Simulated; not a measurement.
# The cost of calculations on C2H4Al2F

C2H4Al2F has 9 atoms, and is taken here as neutral and with spin multiplicity 2. A run at the r²SCAN-D4/def2-SVP level (98 basis functions) needed 4.5 s, on 2 threads of an Arm Neoverse V1. Every run below took under ten seconds.

Neighbour distances include: Al–Al 2.79 Å, Al–F 1.79 to 1.84 Å, Al–C 1.97 to 2.10 Å, C–C 1.30 Å. Single points, run with an electronic-structure code. Settings: unrestricted. Each one ran with 2 threads of an Arm Neoverse V1.

| Method | Basis | Energy (hartree) | Wall time | Notes |
| --- | --- | --- | --- | --- |
| r²SCAN-D4 | def2-SVP (98 functions) | −662.86016 | 4.5 s | no search from other starts |
| HF | STO-3G (37 functions) | −653.18740 | 0.24 s |  |

No cost ratio is given, since the runs differ in settings. ⟨S²⟩ of the unrestricted determinant reaches 1.04, against 0.75 for a pure spin state.

The r²SCAN-D4/def2-SVP run was launched with `dft run input.yaml --threads 2 --pin off --max-ram 4350MiB --events-out events.jsonl --progress --plain --runs-dir runs`.

Each time is the wall time of a single run on a shared host, where other jobs can slow it. The program was a development build of December 2026, and later builds may differ in speed. Unless noted, its times include a search for a lower state from other starts. Results belong to these settings; their convergence is not shown here.
